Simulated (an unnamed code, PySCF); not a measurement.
Timings for C7H8O: KT2, PBE0 and more

C7H8O (SMILES C#CC(=C)C(=C)OC) has 16 atoms, and is taken here as neutral and with spin multiplicity 1. A TDDFT calculation at the PBE0/def2-SVPD level (227 basis functions) finished in 36 s in PySCF, on 1 thread of an Arm Neoverse V1.

Neighbour distances: C–O 1.36 to 1.40 Å, C–C 1.20 to 1.47 Å, C–H 1.05 to 1.10 Å. TDDFT calculations with polarisability, computed with PySCF 2.14.0 (with in-house routines). Settings: def2-SVPD (227 functions); density fitting. Each one ran with 1 thread of an Arm Neoverse V1.

Method  Lowest singlet excitation (eV)  HOMO–LUMO gap (eV)  Wall time  Notes
KT2     4.24                            3.59                44 s       6 singlets
PBE0    4.96                            5.45                36 s       6 singlets and 2 triplets

No cost ratio is given, since the runs differ in settings.

Another geometry was used too. Neighbour distances: C–O 1.38 to 1.41 Å, C–C 1.20 to 1.48 Å, C–H 1.05 to 1.10 Å. Single point, computed with the unnamed code. Settings: def2-SVP (152 functions); no search from other starts. r²SCAN-D4 result: energy −346.18696 hartree, HOMO–LUMO gap 3.80 eV.

The r²SCAN-D4/def2-SVP run was launched with:
    dft run input.yaml --threads 2 --pin off --max-ram 5220MiB --events-out events.jsonl --progress --plain --runs-dir runs

Each time is the wall time of a single run on a shared host, where other jobs can slow it. The results hold for the settings shown, and need not be converged.
